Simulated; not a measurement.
# How long does B3LYP take for BH2BrF2?

BH2BrF2 has 6 atoms, and is taken here as neutral and with spin multiplicity 1. A geometry optimisation at the B3LYP/def2-mTZVP level (99 basis functions) took 30 s, on 2 threads of an Intel Xeon Platinum 8488C (Sapphire Rapids). Every run below took under a minute.

Neighbour distances at the start: B–Br 2.00 Å, B–F 1.31 Å, H–H 0.69 Å. No bond of normal length joins BBrF2 and H2, which come within 2.40 Å. Geometry optimisation, run with an electronic-structure code. Settings: def2-mTZVP (99 functions). B3LYP took 30 s on 2 threads of an Intel Xeon Platinum 8488C (Sapphire Rapids). Result: energy −2800.14658 hartree, dipole 0.32 D.

Neighbour distances at the start: B–Br 2.00 Å, B–F 1.31 Å, H–H 0.72 Å. No bond of normal length joins BBrF2 and H2, which come within 2.28 Å. Geometry optimisation, computed with an electronic-structure code. Settings: def2-SVP (84 functions). r²SCAN took 16 s on 2 threads of an Intel Xeon Platinum 8375C (Ice Lake). Result: energy −2799.42395 hartree, dipole 0.16 D.

The B3LYP/def2-mTZVP run was launched with `dft run input.yaml --threads 2 --pin off --max-ram 3072MiB --backend cpu --events-out ev --progress --plain --runs-dir out`.

Each time is the wall time of a single run on a host shared with other jobs, which makes it rough. The program was a development build of December 2026, and later builds may differ in speed. Unless noted, its times include a search for a lower state from other starts. The results hold for the settings shown, and need not be converged.
